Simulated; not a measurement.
# How long does PBE0 take for Sn3H6?

Sn3H6 has 9 atoms, and is taken here with a charge of +1 and with spin multiplicity 2. A run at the PBE0-D4/def2-TZVP level (186 basis functions) finished in 24 s, on 4 threads of an Arm Neoverse N1, building on an earlier run. Every run below took under a minute.

Neighbour distances: Sn–Sn 2.81 Å, Sn–H 1.71 Å. Single points, computed with an electronic-structure code. Settings: def2-TZVP (186 functions); unrestricted; no search from other starts; core potential; started from an earlier run. Each one ran with 4 threads of an Arm Neoverse N1.

| Method | Energy (hartree) | Wall time |
| --- | --- | --- |
| PBE-D4 | −646.17235 | 14 s |
| r²SCAN-D4 | −646.42525 | 30 s |
| PBE0-D4 | −646.20407 | 24 s |

No ratio to PBE-D4 is drawn for r²SCAN-D4 or PBE0-D4, because of a start from an earlier run.

The PBE0-D4 run was launched with `dft run in.yaml --threads 4 --pin off --events-out ev --progress --plain --max-ram 3916MiB`.

Each time is the wall time of a single run on a host shared with other jobs, which makes it rough. The program was a development build of December 2026, and later builds may differ in speed. Results belong to these settings; their convergence is not shown here.
